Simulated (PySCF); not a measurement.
How long does B3LYP take for C2H8SSi?

C2H8SSi (SMILES C[SiH2]SC) has 12 atoms, and is taken here as neutral and with spin multiplicity 1. An NMR calculation at the B3LYP/pcSseg-2 level (270 basis functions) took 28 s in PySCF, on 1 thread of an Arm Neoverse V2. Every run below took under a minute.

Neighbour distances include: Si–S 2.14 Å, C–S 1.82 Å, Si–C 1.87 Å, Si–H 1.50 Å. NMR calculations, run with PySCF 2.14.0 (with in-house routines). Settings: pcSseg-2 (270 functions); density fitting.

Method  Mean C shielding (ppm)  Mean H shielding (ppm)  HOMO–LUMO gap (eV)  Wall time  Hardware
BLYP    169.8                   29.19                   4.69                33 s       1 thread, Arm Neoverse V2
PBE     174.8                   28.99                   4.74                33 s       1 thread, Arm Neoverse V2
B3LYP   174.5                   29.27                   6.28                28 s       1 thread, Arm Neoverse V2
PBE0    179.9                   29.14                   6.75                52 s       1 thread, Arm Neoverse N1

On like hardware and at like settings, B3LYP took about 0.87 times as long as PBE. A ratio under one can come from fewer iterations or a quieter host. No ratio to PBE is drawn for PBE0, since the runs differ in hardware.

Each time is the wall time of a single run on a host shared with other jobs, which makes it rough. Results belong to these settings; their convergence is not shown here.
